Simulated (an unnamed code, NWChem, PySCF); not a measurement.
C3H6Cl2 at 16 levels of theory: results, times and hardware

C3H6Cl2 (SMILES CC(C)(Cl)Cl) has 11 atoms, and is taken here as neutral and with spin multiplicity 1. A run at the CCSD(T)/def2-TZVPP level (261 basis functions) took 3.1 min in the unnamed code, on 4 threads of an Arm Neoverse V1.

Neighbour distances: C–Cl 1.79 Å, C–C 1.51 Å, C–H 1.09 Å. Single points, run with the unnamed code. Each one ran with 4 threads of an Arm Neoverse V1.

Method     Basis                       Energy (hartree)  Correlation energy (hartree)  HOMO–LUMO gap (eV)  Dipole (D)  Wall time  Notes
LDA        def2-TZVPP (261 functions)  −1034.32549       –                             5.95                –           1.5 s
BLYP-D4    def2-TZVPP (261 functions)  −1038.35538       –                             5.99                –           2.5 s
B97M-V     def2-TZVPP (261 functions)  −1038.17862       –                             6.80                –           11 s
r²SCAN-D4  def2-TZVPP (261 functions)  −1038.28117       –                             6.58                2.32        6.0 s      also forces
HSE06-D4   def2-TZVPP (261 functions)  −1037.94992       –                             7.78                –           3.9 s
LC-ωPBE    def2-TZVPP (261 functions)  −1038.09020       –                             13.90               –           2.9 s
PBE0-D4    def2-TZVPP (261 functions)  −1037.97335       –                             8.57                –           3.6 s
B2PLYP     def2-TZVPP (261 functions)  −1038.03838       –                             –                   –           6.5 s      13 frozen orbitals
MP2        def2-QZVPP (491 functions)  −1037.18150       −0.98192                      –                   –           26 s       13 frozen orbitals
RPA@PBE    def2-TZVPP (261 functions)  −1037.61696       −1.50197                      –                   –           6.0 s      13 frozen orbitals
CCSD(T)    def2-TZVPP (261 functions)  −1037.17617       −1.00752                      –                   –           3.1 min    13 frozen orbitals

On like hardware and at like settings, B2PLYP/def2-TZVPP took about 4.3 times as long as LDA/def2-TZVPP, RPA@PBE/def2-TZVPP about 4.0 times and CCSD(T)/def2-TZVPP about 120 times. No ratio to LDA/def2-TZVPP is drawn for r²SCAN-D4/def2-TZVPP or MP2/def2-QZVPP, since the runs differ in settings.

Neighbour distances: C–Cl 1.79 Å, C–C 1.51 Å, C–H 1.09 Å. Single points, run with NWChem 7.3.0. Settings: 6-31G* (90 functions). Each run used 1 thread of an Intel Xeon Platinum 8559C (Emerald Rapids).

Method   Energy (hartree)  Correlation energy (hartree)  HOMO–LUMO gap (eV)  Dipole (D)  Notes
PBE      −1037.74955       –                             6.07                2.36        also forces
HF       −1036.05936       –                             –                   2.60        also forces
PBE0     −1037.85191       –                             8.61                2.44        also forces
MP2      −1036.71313       −0.65377                      –                   –           13 frozen orbitals; also forces
CCSD(T)  −1036.79023       −0.73087                      –                   –           13 frozen orbitals

At the same numerical settings on the same kind of machine, PBE0 took about as long as PBE. No ratio to PBE is drawn for MP2 or CCSD(T), since the runs differ in settings. MP2 gives 89 % of the correlation energy of CCSD(T).

Neighbour distances: C–Cl 1.79 Å, C–C 1.51 Å, C–H 1.09 Å. NMR calculations, computed with PySCF 2.14.0 (with in-house routines). Settings: pcSseg-2 (278 functions); density fitting. Each run used 1 thread of an Arm Neoverse V1.

Method  Mean C shielding (ppm)  Mean H shielding (ppm)  HOMO–LUMO gap (eV)
KT3     120.5                   29.54                   6.09
B97-2   123.7                   29.61                   8.21

The CCSD(T)/def2-TZVPP run was launched with:
    dft run in.yaml --threads 4 --pin off --events-out ev --progress --plain --max-ram 10444MiB

Each time is the wall time of a single run on a shared host, where other jobs can slow it. The times of the unnamed code are those of a development build of December 2026. Unless noted, its times include a search for a lower state from other starts. Results belong to these settings; their convergence is not shown here.
